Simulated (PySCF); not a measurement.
# How long does ωB97X take for C9H9LuO6?

C9H9LuO6 has 25 atoms, and is taken here as neutral and with spin multiplicity 1. A run at the ωB97X level (288 basis functions) took 1.8 min in PySCF, on 8 threads of an Arm Neoverse V1, building on an earlier run. Every run below took under five minutes.

Neighbour distances include: Lu–O 2.24 Å, Lu–C 3.25 Å, C–O 1.28 Å, C–C 1.41 Å. Single points with forces, computed with PySCF 2.14.0. Settings: Lu lcecp-1-SVP with ECP60, O def2-SVP, C def2-SVP, H def2-SVP (288 functions); density fitting; 14 f electrons in the core, outside the multiplicity; started from an earlier run. Each run used 8 threads of an Arm Neoverse V1.

| Method | Energy (hartree) | HOMO–LUMO gap (eV) | Wall time |
| --- | --- | --- | --- |
| BLYP | −839.17460 | 3.08 | 67 s |
| revPBE | −839.20366 | 3.12 | 66 s |
| r²SCAN | −838.99994 | 3.44 | 1.8 min |
| ωB97X | −839.19704 | 9.36 | 1.8 min |

No ratio to BLYP is drawn for r²SCAN or ωB97X, because of a start from an earlier run.

The ωB97X run was launched with `OMP_NUM_THREADS=8 python run.py`.

Times are wall-clock times, each measured once on a host shared with other jobs, which makes it rough. Results belong to these settings; their convergence is not shown here.
